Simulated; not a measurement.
# What PBE and MP2 cost for SiHF3

SiHF3 has 5 atoms, and is taken here with a charge of +1 and with spin multiplicity 2. A run at the MP2/def2-TZVPP level (149 basis functions) took 4.2 s, on 1 thread of an Arm Neoverse V2. Every run below took under a minute.

Neighbour distances: Si–F 1.56 Å. No bond of normal length joins SiF3 and H, which come within 1.81 Å. Single points, run with an electronic-structure code. Settings: def2-TZVPP (149 functions); unrestricted. Each one ran with 1 thread of an Arm Neoverse V2.
- PBE: 4.5 s; energy −589.07532 hartree
- r²SCAN: 11 s; energy −589.36248 hartree
- HF: 3.3 s; energy −587.74380 hartree
- B3LYP: 6.3 s; energy −589.51895 hartree
- ωB97M-V: 23 s; energy −589.40925 hartree
- MP2 (8 frozen orbitals): 4.2 s; energy −588.58827 hartree, correlation energy −0.84446 hartree

No ratio to PBE is drawn for the higher levels, because of searches for a lower state.

The MP2 run was launched with `dft run in.yaml --threads 1 --pin off --max-ram 3480MiB --events-out events.jsonl --progress --plain --runs-dir runs`.

Times are wall-clock times, each measured once on a shared host, where other jobs can slow it. The program was a development build of December 2026, and later builds may differ in speed. Unless noted, its times include a search for a lower state from other starts. The results hold for the settings shown, and need not be converged.
